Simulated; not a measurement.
# GeSi2H2O: results and run times by method

GeSi2H2O has 6 atoms, and is taken here as neutral and with spin multiplicity 1. A run at the r²SCAN-D4/def2-SVP level (92 basis functions) finished in 1.8 s, on 2 threads of an Intel Xeon Platinum 8259CL (Cascade Lake). Every run below took under ten seconds.

Neighbour distances include: Ge–Si 2.59 to 2.83 Å, Ge–O 2.02 Å, Si–Si 2.28 Å, Si–O 1.59 Å. Single points, computed with an electronic-structure code. Each one ran with 2 threads of an Intel Xeon Platinum 8259CL (Cascade Lake).

| Method | Basis | Energy (hartree) | HOMO–LUMO gap (eV) | Wall time | Notes |
| --- | --- | --- | --- | --- | --- |
| r²SCAN-D4 | def2-SVP (92 functions) | −2731.74756 | 1.25 | 1.8 s | no search from other starts |
| HF | STO-3G (43 functions) | −2697.78689 | – | 0.53 s |  |

No cost ratio is given, since the runs differ in settings.

The r²SCAN-D4/def2-SVP run was launched with `dft run input.yaml --threads 2 --pin off --max-ram 4350MiB --events-out events.jsonl --progress --plain --runs-dir runs`.

Times are wall-clock times, each measured once on a shared host, where other jobs can slow it. The times of the program are those of a development build of December 2026. Unless noted, its times include a search for a lower state from other starts. Results belong to these settings; their convergence is not shown here.
